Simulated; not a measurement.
# How long does full CI take for AlH4?

AlH4 has 5 atoms, and is taken here as neutral and with spin multiplicity 4, which need not be its ground state. A run at the full CI/cc-pVDZ level (38 basis functions) took 21 s, on one NVIDIA H100 GPU and 5 threads of an AMD EPYC 7R13 (Zen 3). Every run below took under a minute.

Neighbour distances: Al–H 1.60 Å, H–H 0.77 Å. No bond of normal length joins AlH2 and H2, which come within 2.10 Å. Single points, run with an electronic-structure code.

| Method | Basis | Energy (hartree) | Correlation energy (hartree) | Wall time | Hardware | Notes |
| --- | --- | --- | --- | --- | --- | --- |
| BLYP | cc-pVTZ (90 functions) | −244.53133 | – | 1.5 s | 1 × NVIDIA H100 + 2 threads, AMD EPYC 7R13 (Zen 3) | unrestricted |
| PBE | cc-pVTZ (90 functions) | −244.39499 | – | 2.6 s | 1 × NVIDIA H100 + 2 threads, AMD EPYC 7R13 (Zen 3) | unrestricted |
| r²SCAN | cc-pVTZ (90 functions) | −244.51337 | – | 3.0 s | 1 × NVIDIA H100 + 2 threads, AMD EPYC 7R13 (Zen 3) | unrestricted |
| HF | cc-pVTZ (90 functions) | −243.96212 | – | 1.6 s | 1 thread, AMD EPYC 7R13 (Zen 3) | unrestricted |
| B3LYP | cc-pVTZ (90 functions) | −244.56475 | – | 2.6 s | 1 × NVIDIA H100 + 2 threads, AMD EPYC 7R13 (Zen 3) | unrestricted |
| PBE0 | cc-pVTZ (90 functions) | −244.41756 | – | 1.7 s | 1 × NVIDIA H100 + 2 threads, AMD EPYC 7R13 (Zen 3) | unrestricted |
| ωB97M-V | cc-pVTZ (90 functions) | −244.48124 | – | 2.5 s | 1 × NVIDIA H100 + 2 threads, AMD EPYC 7R13 (Zen 3) | unrestricted |
| B2PLYP | cc-pVTZ (90 functions) | −244.40385 | – | 2.2 s | 1 × NVIDIA H100 + 2 threads, AMD EPYC 7R13 (Zen 3) | 5 frozen orbitals; unrestricted |
| RPA@PBE | cc-pVTZ (90 functions) | −244.20433 | −0.26222 | 1.6 s | 1 × NVIDIA H100 + 2 threads, AMD EPYC 7R13 (Zen 3) | 5 frozen orbitals; unrestricted |
| FIC-NEVPT4(SD)(5,6) | def2-SVP (38 functions) | −243.97059 | – | 0.69 s | 1 thread, Intel Xeon Platinum 8488C (Sapphire Rapids) | frozen core; restricted open-shell |
| full CI | cc-pVDZ (38 functions) | −244.05592 | – | 21 s | 1 × NVIDIA H100 + 5 threads, AMD EPYC 7R13 (Zen 3) | 5 frozen orbitals; restricted open-shell |

No ratio to PBE/cc-pVTZ is drawn for the higher levels, because of different hardware or settings or searches for a lower state. A busy host probably lengthened the runs of B3LYP/cc-pVTZ and B2PLYP/cc-pVTZ.

The full CI/cc-pVDZ run was launched with `dft run in.yaml --threads 5 --pin off --events-out ev --progress --plain --max-ram 130560MiB --backend cuda --devices 0, --max-vram 75GiB`.

Each time is the wall time of a single run on a host shared with other jobs, which makes it rough. Other jobs may have used the GPU too. The times of the program are those of a development build of December 2026. Unless noted, its times include a search for a lower state from other starts. The results hold for the settings shown, and need not be converged.
